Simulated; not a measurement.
# Timings for C2H8BNSn: PBE, CCSD(T) and more

C2H8BNSn has 13 atoms, and is taken here as neutral and with spin multiplicity 1. A run at the CCSD(T)/def2-TZVPP level (286 basis functions) needed 16 s, on one NVIDIA H100 GPU and 2 threads of an AMD EPYC 7R13 (Zen 3). Every run below took under a minute.

Neighbour distances include: B–Sn 2.27 Å, C–N 1.16 to 1.41 Å, B–C 1.51 Å, Sn–H 1.71 to 1.72 Å. Single points, run with an electronic-structure code. Settings: core potential. Hardware for each run: one NVIDIA H100 GPU and 2 threads of an AMD EPYC 7R13 (Zen 3).

| Method | Basis | Energy (hartree) | Correlation energy (hartree) | HOMO–LUMO gap (eV) | Dipole (D) | Wall time | Notes |
| --- | --- | --- | --- | --- | --- | --- | --- |
| PBE-D4 | def2-TZVPP (286 functions) | −374.72115 | – | 4.37 | 6.20 | 11 s | also forces |
| r²SCAN-D4 | def2-TZVPP (286 functions) | −374.92127 | – | 4.78 | 6.27 | 10 s | also forces |
| B3LYP-D4 | def2-TZVPP (286 functions) | −375.04094 | – | 5.78 | 6.40 | 11 s | also forces |
| PBE0-D4 | def2-TZVPP (286 functions) | −374.74886 | – | 6.22 | – | 11 s |  |
| ωB97X-V | def2-TZVPP (286 functions) | −374.86904 | – | 10.33 | – | 20 s |  |
| B2PLYP | def2-TZVPP (286 functions) | −374.57862 | – | – | – | 15 s | 8 frozen orbitals |
| MP2 | def2-QZVPP (550 functions) | −374.12389 | −1.23446 | – | – | 10 s | 8 frozen orbitals |
| CCSD(T) | def2-TZVPP (286 functions) | −373.93889 | −1.05835 | – | – | 16 s | 8 frozen orbitals |

No ratio to PBE-D4/def2-TZVPP is drawn for the higher levels, because of different settings or a GPU on a shared host.

The CCSD(T)/def2-TZVPP run was launched with `dft run in.yaml --threads 2 --pin off --events-out ev --progress --plain --max-ram 32768MiB --backend cuda --devices 0, --max-vram 18GiB`.

Each time is the wall time of a single run on a shared host, where other jobs can slow it. Other jobs may have used the GPU too. The program was a development build of December 2026, and later builds may differ in speed. Unless noted, its times include a search for a lower state from other starts. Results belong to these settings; their convergence is not shown here.
